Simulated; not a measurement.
# How long does RPA@PBE take for Ba3?

Ba3 has 3 atoms, and is taken here with a charge of −1 and with spin multiplicity 4, which need not be its ground state. A run at the RPA@PBE/def2-TZVPD level (120 basis functions) took 4.9 s, on 4 threads of an Arm Neoverse V2, building on an earlier run.

Neighbour distances: Ba–Ba 4.04 to 4.41 Å. Single points, run with an electronic-structure code. Settings: def2-TZVPD (120 functions); unrestricted; no search from other starts; core potential; started from an earlier run. Each one ran with 4 threads of an Arm Neoverse V2.

| Method | Energy (hartree) | Correlation energy (hartree) | Wall time | Notes |
| --- | --- | --- | --- | --- |
| BLYP | −76.32204 | – | 7.5 s |  |
| PBE | −76.47014 | – | 4.5 s |  |
| r²SCAN | −76.43110 | – | 7.0 s |  |
| HF | −75.30537 | – | 1.2 s |  |
| HSE06 | −76.39988 | – | 4.5 s |  |
| r²SCANh | −76.39865 | – | 7.5 s |  |
| ωB97M-V | −76.15742 | – | 45 s |  |
| MP2 | −75.75593 | −0.44807 | 1.0 s | no frozen orbitals |
| RPA@PBE | −76.10519 | −0.85542 | 4.9 s | no frozen orbitals |

No ratio to PBE is drawn for the higher levels, because of a start from an earlier run. Some correlated runs don't start from the lowest Hartree–Fock determinant. The highest filled level lies above zero in at least one run, where the extra charge is then held only by the finite basis. ⟨S²⟩ of the unrestricted determinant reaches 5.13, against 3.75 for a pure spin state.

The RPA@PBE run was launched with `dft run in.yaml --threads 4 --pin off --events-out ev --progress --plain --max-ram 3916MiB`.

Times are wall-clock times, each measured once on a host shared with other jobs, which makes it rough. The program was a development build of December 2026, and later builds may differ in speed. Unless noted, its times include a search for a lower state from other starts. Results belong to these settings; their convergence is not shown here.
